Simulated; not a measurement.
# Timings for Cs2ReCl6: PBE and r²SCAN

The system is a crystal of composition Cs2ReCl6. A relaxation of cell and atoms at the r²SCAN level (9 atoms, 6×6×6 k mesh) took 11 min, on 1 thread of an Arm Neoverse N1.

Starting cell: 9 atoms, space group Fm-3m, edges of 7.315 Å, angles of 60°, 30.76 Å³ per atom. Relaxations of cell and atoms, computed with an electronic-structure code. Further output: populations. Settings: a 6×6×6 k mesh; spin-polarised.

| Method | Basis | Relaxed volume (Å³/atom) | Gap (eV) | Net moment (μB) | Wall time | Hardware |
| --- | --- | --- | --- | --- | --- | --- |
| PBE | PAW, 420 eV | 33.08 | 1.22 | 3.00 | 66 s | 1 thread, Intel Xeon 6975P-C (Granite Rapids) |
| r²SCAN | PAW, 500 eV | 30.94 | 1.90 | 3.00 | 11 min | 1 thread, Arm Neoverse N1 |

No cost ratio is given, since the runs differ in hardware and settings.

The r²SCAN run was launched with `dft run input.yaml --threads 1 --pin off --max-ram 2560MiB --backend cpu --events-out ev --progress --plain --runs-dir out`.

Times are wall-clock times, each measured once on a host shared with other jobs, which makes it rough. The program was a development build of December 2026, and later builds may differ in speed. With spin, its times can include a search for a lower state. Gaps are read on the k mesh, which can miss the band edges. Some runs may not have reached the lowest state. Results belong to these settings; their convergence is not shown here.
